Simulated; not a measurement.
# C4H5ClN2 at 2 levels of theory: results, times and hardware

C4H5ClN2 (SMILES Cn1cc(Cl)cn1) has 12 atoms, and is taken here as neutral and with spin multiplicity 1. A run at the r²SCAN-D4/def2-SVP level (127 basis functions) took 3.6 s, on 2 threads of an Intel Xeon at 2.7 GHz.

Neighbour distances include: C–Cl 1.71 Å, N–N 1.33 Å, C–N 1.32 to 1.44 Å, C–C 1.38 to 1.40 Å. Single points, run with an electronic-structure code. Each one ran with 2 threads of an Intel Xeon at 2.7 GHz.

| Method | Basis | Energy (hartree) | Wall time | Notes |
| --- | --- | --- | --- | --- |
| r²SCAN-D4 | def2-SVP (127 functions) | −724.59333 | 3.6 s | no search from other starts |
| HF | STO-3G (44 functions) | −714.55156 | 1.2 s |  |

No cost ratio is given, since the runs differ in settings.

The r²SCAN-D4/def2-SVP run was launched with `dft run input.yaml --threads 2 --pin off --max-ram 4350MiB --events-out events.jsonl --progress --plain --runs-dir runs`.

Times are wall-clock times, each measured once on a host shared with other jobs, which makes it rough. The times of the program are those of a development build of December 2026. Unless noted, its times include a search for a lower state from other starts. Results belong to these settings; their convergence is not shown here.
